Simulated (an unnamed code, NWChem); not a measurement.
# The cost of calculations on CH2FNS

CH2FNS (SMILES N=C(F)S) has 6 atoms, and is taken here as neutral and with spin multiplicity 1. A geometry optimisation at the BHLYP-D4/def2-SVPD level (106 basis functions) finished in 29 s in the unnamed code, on 1 thread of an Arm Neoverse V2.

Neighbour distances include: C–S 1.76 Å, C–F 1.33 Å, C–N 1.24 Å, S–H 1.34 Å. Single points, computed with NWChem 7.3.0. Each run used 1 thread of an Intel Xeon 6975P-C (Granite Rapids).
- PBE (3-21G, 44 functions): energy −588.63033 hartree
- HF (3-21G, 44 functions): energy −587.37003 hartree
- M06-2X (STO-3G): energy −585.00325 hartree

No ratio to PBE/3-21G is drawn for M06-2X/STO-3G, since the runs differ in settings.

Neighbour distances at the start include: C–S 1.79 Å, C–F 1.35 Å, C–N 1.26 Å, S–H 1.36 Å. Geometry optimisations, computed with the unnamed code. Settings: def2-SVPD (106 functions). Each one ran with 1 thread of an Arm Neoverse V2.
- HF: 20 s; energy −590.16746 hartree, dipole 3.11 D
- BHLYP-D4: 29 s; energy −591.72735 hartree, dipole 3.06 D

No ratio is drawn from the two times, because of possibly different numbers of steps.

The BHLYP-D4/def2-SVPD run was launched with `dft run input.yaml --threads 1 --pin off --max-ram 2560MiB --backend cpu --events-out ev --progress --plain --runs-dir out`.

Times are wall-clock times, each measured once on a host shared with other jobs, which makes it rough. The unnamed code was a development build of December 2026, and later builds may differ in speed. Unless noted, its times include a search for a lower state from other starts. Results belong to these settings; their convergence is not shown here.
